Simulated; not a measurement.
# What PBE and CCSD(T) cost for Si2H6O

Si2H6O has 9 atoms, and is taken here as neutral and with spin multiplicity 1. A run at the CCSD(T)/def2-TZVPP level (199 basis functions) needed 42 s, on 2 threads of an Arm Neoverse V1.

Neighbour distances: Si–Si 2.38 Å, Si–O 2.06 Å, Si–H 1.49 to 1.53 Å, O–H 0.96 to 0.97 Å. Single points, run with an electronic-structure code. Each one ran with 2 threads of an Arm Neoverse V1.

| Method | Basis | Energy (hartree) | Correlation energy (hartree) | HOMO–LUMO gap (eV) | Wall time | Notes |
| --- | --- | --- | --- | --- | --- | --- |
| BLYP-D4 | def2-TZVPP (199 functions) | −657.80044 | – | – | 2.2 s |  |
| PBE-D4 | def2-TZVPP (199 functions) | −657.43165 | – | – | 2.2 s |  |
| B97M-V | def2-TZVPP (199 functions) | −657.64413 | – | – | 9.0 s |  |
| r²SCAN-D4 | def2-TZVPP (199 functions) | −657.71769 | – | – | 4.1 s |  |
| B3LYP-D4 | def2-TZVPP (199 functions) | −657.87320 | – | – | 2.7 s |  |
| PBE0-D4 | def2-TZVPP (199 functions) | −657.48923 | – | 4.57 | 2.9 s |  |
| ωB97M-V | def2-TZVPP (199 functions) | −657.73210 | – | – | 9.5 s |  |
| PBE-QIDH | def2-TZVPP (199 functions) | −657.29987 | – | – | 5.5 s | 11 frozen orbitals |
| MP2 | def2-QZVPP (377 functions) | −656.78006 | −0.54464 | – | 18 s | 11 frozen orbitals |
| RPA@PBE | def2-TZVPP (199 functions) | −657.07226 | −0.90295 | – | 4.7 s | 11 frozen orbitals |
| CCSD(T) | def2-TZVPP (199 functions) | −656.78758 | −0.57334 | – | 42 s | 11 frozen orbitals |

With matching settings and hardware, PBE-QIDH/def2-TZVPP took about 2.5 times as long as PBE-D4/def2-TZVPP, RPA@PBE/def2-TZVPP about 2.1 times and CCSD(T)/def2-TZVPP about 19 times. No ratio to PBE-D4/def2-TZVPP is drawn for MP2/def2-QZVPP, since the runs differ in settings.

The CCSD(T)/def2-TZVPP run was launched with `dft run in.yaml --threads 2 --pin off --events-out ev --progress --plain --max-ram 4352MiB`.

Each time is the wall time of a single run on a shared host, where other jobs can slow it. The program was a development build of December 2026, and later builds may differ in speed. Unless noted, its times include a search for a lower state from other starts. Results belong to these settings; their convergence is not shown here.
